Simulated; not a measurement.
# What HF and r²SCAN cost for SiPNH4

SiPNH4 (SMILES [SiH]=N[PH3+]) has 7 atoms, and is taken here with a charge of +1 and with spin multiplicity 2. A run at the r²SCAN-D4/def2-SVP level (70 basis functions) needed 1.5 s, on 1 thread of an Intel Xeon 6975P-C (Granite Rapids). Every run below took under ten seconds.

Neighbour distances: P–N 1.60 Å, Si–N 1.65 Å, P–H 1.38 Å, Si–H 1.46 Å. Single points, run with an electronic-structure code. Settings: unrestricted. Hardware for each run: 1 thread of an Intel Xeon 6975P-C (Granite Rapids).
- r²SCAN-D4 (def2-SVP, 70 functions; no search from other starts): 1.5 s; energy −687.34280 hartree
- HF (STO-3G, 27 functions): 0.28 s; energy −678.30222 hartree

No cost ratio is given, since the runs differ in settings.

The r²SCAN-D4/def2-SVP run was launched with `dft run input.yaml --threads 1 --pin off --max-ram 2610MiB --events-out events.jsonl --progress --plain --runs-dir runs`.

Times are wall-clock times, each measured once on a shared host, where other jobs can slow it. The program was a development build of December 2026, and later builds may differ in speed. Unless noted, its times include a search for a lower state from other starts. The results hold for the settings shown, and need not be converged.
